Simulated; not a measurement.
# What PBE and r²SCAN cost for Sc2Al

The system is a crystal of composition Sc2Al. A relaxation of cell and atoms at the r²SCAN level (6 atoms, 12×12×6 k mesh) needed 2.0 min, on 1 thread of an Intel Xeon Platinum 8259CL (Cascade Lake).

Starting cell: 6 atoms, space group P6_3/mmc, edges of 4.893, 4.893 and 6.161 Å, angles of 90°, 90° and 120°, 21.29 Å³ per atom. Relaxations of cell and atoms, computed with an electronic-structure code. Settings: a 12×12×6 k mesh; no spin polarisation. Each one ran with 1 thread of an Intel Xeon Platinum 8259CL (Cascade Lake).

| Method | Basis | Relaxed volume (Å³/atom) | Gap (eV) | Wall time |
| --- | --- | --- | --- | --- |
| PBE | PAW, 420 eV | 21.34 | none | 64 s |
| PBEsol | PAW, 420 eV | 20.67 | none | 79 s |
| r²SCAN | PAW, 500 eV | 21.26 | none | 2.0 min |

No ratio to PBE is drawn for r²SCAN, since the runs differ in settings.

The r²SCAN run was launched with `dft run input.yaml --threads 1 --pin off --max-ram 2560MiB --backend cpu --events-out ev --progress --plain --runs-dir out`.

Times are wall-clock times, each measured once on a shared host, where other jobs can slow it. The program was a development build of December 2026, and later builds may differ in speed. Results belong to these settings; their convergence is not shown here.
